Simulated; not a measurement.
# How long does CCSD(T) take for C3H7FGeO?

C3H7FGeO (SMILES C[CH](C=O)[GeH2][F]) has 13 atoms, and is taken here as neutral and with spin multiplicity 1. A run at the CCSD(T)/def2-SVP level (137 basis functions) needed 23 s, on 4 threads of an Arm Neoverse V2. Every run below took under a minute.

Neighbour distances include: Ge–F 1.74 Å, Ge–C 1.97 Å, C–O 1.21 Å, C–C 1.50 to 1.53 Å. Single points, run with an electronic-structure code. Each one ran with 4 threads of an Arm Neoverse V2.
- MP2 (def2-TZVPP, 301 functions; 14 frozen orbitals): 6.0 s; energy −2368.73695 hartree, correlation energy −1.24252 hartree
- CCSD(T) (def2-SVP, 137 functions; 14 frozen orbitals): 23 s; energy −2367.96090 hartree, correlation energy −1.08279 hartree

No ratio is drawn from the two times, since the runs differ in settings.

Another geometry was used too. Neighbour distances include: Ge–F 1.74 Å, Ge–C 2.02 Å, C–O 1.20 Å, C–C 1.49 to 1.52 Å. Single point, run with an electronic-structure code. Settings: def2-SVP (137 functions); no search from other starts. r²SCAN-D4 took 1.6 s on 4 threads of an Arm Neoverse V2. Result: energy −2369.97556 hartree.

The CCSD(T)/def2-SVP run was launched with `dft run input.yaml --threads 4 --pin off --max-ram 7830MiB --events-out events.jsonl --progress --plain --runs-dir runs`.

Each time is the wall time of a single run on a host shared with other jobs, which makes it rough. The program was a development build of December 2026, and later builds may differ in speed. Unless noted, its times include a search for a lower state from other starts. The results hold for the settings shown, and need not be converged.
